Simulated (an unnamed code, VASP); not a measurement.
# How long does HSE06 take for CuBiO2?

The system is a crystal of composition CuBiO2. A run at the HSE06 level (4 atoms, 4×4×4 k mesh) needed 26 s in the unnamed code, on 4 threads of an Arm Neoverse N1.

Cell: 4 atoms, space group R-3m, edges of 5.269 Å, angles of 39.3°, 13.21 Å³ per atom. Single points with forces and stress, computed with the unnamed code. Settings: no spin polarisation. Each run used 4 threads of an Arm Neoverse N1.

| Method | Basis | k mesh | Gap (eV) | Pressure (GPa) | Largest force (eV/Å) | Wall time | Notes |
| --- | --- | --- | --- | --- | --- | --- | --- |
| r²SCAN | PAW, 500 eV | 6×6×6 | 0.03 | 0.0 | 0.006 | 4.2 s |  |
| HSE06 | PAW, 420 eV | 4×4×4 | 0.75 | −0.4 | 0.479 | 26 s | also fields on a grid |

No ratio is drawn from the two times, since the runs differ in settings.

Another cell: 4 atoms, space group R-3m, edges of 3.413, 3.413 and 6.324 Å, angles of 105.7°, 90° and 120°, 15.16 Å³ per atom. Single point with forces and stress, run with VASP 6.6.1. Settings: plane waves to 600 eV with PAW (Bi_d, Cu, O); a 7×7×7 k mesh; no spin polarisation; PBE. Result: gap 0.78 eV, pressure 17.7 GPa, largest force 0.094 eV/Å.

The HSE06 run was launched with `dft run input.yaml --threads 4 --pin off --max-ram 3686MiB --backend cpu --events-out ev --progress --plain --runs-dir out`.

Each time is the wall time of a single run on a host shared with other jobs, which makes it rough. The times of the unnamed code are those of a development build of December 2026. Gaps are read on the k mesh, which can miss the band edges. Results belong to these settings; their convergence is not shown here.
